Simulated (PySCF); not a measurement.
# How long does B3LYP take for CH3F3GeS?

CH3F3GeS (SMILES F[C](F)(F)[GeH2][SH]) has 9 atoms, and is taken here as neutral and with spin multiplicity 1. An NMR calculation at the B3LYP/pcSseg-2 level (292 basis functions) took 43 s in PySCF, on 1 thread of an Arm Neoverse V1. Every run below took under five minutes.

Neighbour distances include: Ge–S 2.21 Å, Ge–C 2.00 Å, C–F 1.33 to 1.34 Å, Ge–H 1.53 Å. NMR calculations, computed with PySCF 2.14.0 (with in-house routines). Settings: pcSseg-2 (292 functions); density fitting. Each run used 1 thread of an Arm Neoverse V1.
- OPBE: 51 s; mean C shielding 45.1 ppm, mean H shielding 27.74 ppm, HOMO–LUMO gap 5.40 eV
- PBE: 51 s; mean C shielding 34.0 ppm, mean H shielding 27.64 ppm, HOMO–LUMO gap 5.22 eV
- B3LYP: 43 s; mean C shielding 37.2 ppm, mean H shielding 27.94 ppm, HOMO–LUMO gap 6.85 eV
- PBE0: 42 s; mean C shielding 44.4 ppm, mean H shielding 27.77 ppm, HOMO–LUMO gap 7.37 eV
- ωB97X-D: 59 s; mean C shielding 44.9 ppm, mean H shielding 27.95 ppm, HOMO–LUMO gap 10.98 eV

At the same numerical settings on the same kind of machine, PBE0 took about 0.84 times as long as PBE. A ratio under one can come from fewer iterations or a quieter host. No ratio to PBE is drawn for B3LYP, because of possibly different loads on the hosts.

Times are wall-clock times, each measured once on a shared host, where other jobs can slow it. The results hold for the settings shown, and need not be converged.
